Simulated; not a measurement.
# Ca12O13 at 2 levels of theory: results, times and hardware

The system is a supercell of composition Ca12O13 with a charge of −1 per cell. A run at the HSE06 level (25 atoms, 1×1×1 shifted k mesh) took 12 s, on one NVIDIA H100 GPU and 4 threads of an AMD EPYC 7R13 (Zen 3). Every run below took under a minute.

Cell: 25 atoms, edges of 6.742, 6.742 and 10.114 Å, angles of 60°, 13.00 Å³ per atom. Single points with forces, populations and analysis of states, computed with an electronic-structure code. Settings: a 1×1×1 shifted k mesh; spin-polarised; symmetry off.

| Method | Basis | Gap (eV) | Largest force (eV/Å) | Net moment (μB) | Wall time | Hardware |
| --- | --- | --- | --- | --- | --- | --- |
| r²SCAN | PAW, 500 eV | 2.04 | 0.077 | 1.00 | 26 s | 4 threads, AMD EPYC 7R13 (Zen 3) |
| HSE06 | PAW, 420 eV | 3.48 | 0.286 | 1.00 | 12 s | 1 × NVIDIA H100 + 4 threads, AMD EPYC 7R13 (Zen 3) |

No cost ratio is given, since the runs differ in hardware and settings.

The HSE06 run was launched with `dft run in.yaml --threads 4 --pin off --max-ram 42750MiB --runs-dir r --events-out ev --progress --plain --backend cuda --devices 0, --max-vram 37GiB`.

Each time is the wall time of a single run on a host shared with other jobs, which makes it rough. Other jobs may have used the GPU too. The times of the program are those of a development build of December 2026. With spin, its times can include a search for a lower state. Gaps lie between the cell's highest filled and lowest empty level on the k mesh. The 1×1×1 mesh is coarse, and a denser one would cost more. The results hold for the settings shown, and need not be converged.
